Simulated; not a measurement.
# Timings for C2H2AlF: r²SCAN, PBE0 and more

C2H2AlF (SMILES [CH+]=[C][AlH][F]) has 6 atoms, and is taken here with a charge of +1 and with spin multiplicity 2. A run at the PBE0/def2-TZVPD level (175 basis functions) needed 15 s, on 2 threads of an Intel Xeon at 2.7 GHz. Every run below took under a minute.

Neighbour distances include: Al–F 1.62 Å, Al–C 1.96 Å, C–C 1.20 Å, Al–H 1.57 Å. Single points, computed with an electronic-structure code. Settings: unrestricted. Each one ran with 2 threads of an Intel Xeon Platinum 8375C (Ice Lake).
- r²SCAN-D4 (def2-SVP, 70 functions; no search from other starts): 1.2 s; energy −418.96732 hartree
- HF (STO-3G, 26 functions): 0.32 s; energy −412.71853 hartree

No cost ratio is given, since the runs differ in settings.

Another geometry was used too. Neighbour distances include: Al–F 1.66 Å, Al–C 1.90 Å, C–C 1.22 Å, Al–H 1.57 Å. Single point, computed with an electronic-structure code. Settings: def2-TZVPD (175 functions); unrestricted. PBE0 took 15 s on 2 threads of an Intel Xeon at 2.7 GHz. Result: energy −419.07172 hartree.

The PBE0/def2-TZVPD run was launched with `dft run input.yaml --threads 2 --pin off --max-ram 4350MiB --events-out events.jsonl --progress --plain --runs-dir runs`.

Each time is the wall time of a single run on a shared host, where other jobs can slow it. The times of the program are those of a development build of December 2026. Unless noted, its times include a search for a lower state from other starts. Results belong to these settings; their convergence is not shown here.
